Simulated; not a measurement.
# C2H3CaP: results and run times by method

C2H3CaP has 7 atoms, and is taken here as neutral and with spin multiplicity 1. A run at the r²SCAN-D4/def2-SVP level (85 basis functions) finished in 2.0 s, on 2 threads of an Arm Neoverse V1. Every run below took under ten seconds.

Neighbour distances include: Ca–P 3.10 Å, Ca–C 2.25 to 2.32 Å, C–P 1.77 Å, C–C 1.23 Å. Single points, run with an electronic-structure code. Hardware for each run: 2 threads of an Arm Neoverse V1.
- r²SCAN-D4 (def2-SVP, 85 functions; no search from other starts): 2.0 s; energy −1096.46740 hartree
- HF (STO-3G, 35 functions): 0.16 s; energy −1083.22503 hartree

No cost ratio is given, since the runs differ in settings.

The r²SCAN-D4/def2-SVP run was launched with `dft run input.yaml --threads 2 --pin off --max-ram 4350MiB --events-out events.jsonl --progress --plain --runs-dir runs`.

Each time is the wall time of a single run on a host shared with other jobs, which makes it rough. The program was a development build of December 2026, and later builds may differ in speed. Unless noted, its times include a search for a lower state from other starts. Results belong to these settings; their convergence is not shown here.
